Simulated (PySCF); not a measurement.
# C9H12: results and run times by method

C9H12 (SMILES C=CC(=C)C(=C)C1CC1) has 21 atoms, and is taken here as neutral and with spin multiplicity 1. An NMR calculation at the B97-2/pcSseg-1 level (213 basis functions) needed 33 s in PySCF, on 1 thread of an AMD EPYC 7B13 (Zen 3). Every run below took under a minute.

Neighbour distances: C–C 1.33 to 1.51 Å, C–H 1.08 Å. NMR calculations, computed with PySCF 2.14.0 (with in-house routines). Settings: density fitting. Each one ran with 1 thread of an AMD EPYC 7B13 (Zen 3).
- OPBE (def2-SVP, 186 functions): 40 s; mean C shielding 107.1 ppm, mean H shielding 28.29 ppm, HOMO–LUMO gap 3.67 eV
- B97-2 (pcSseg-1, 213 functions; continuum solvent, acetonitrile): 33 s; mean C shielding 92.0 ppm, mean H shielding 28.13 ppm, HOMO–LUMO gap 5.25 eV

No cost ratio is given, since the runs differ in settings.

Times are wall-clock times, each measured once on a host shared with other jobs, which makes it rough. Results belong to these settings; their convergence is not shown here.
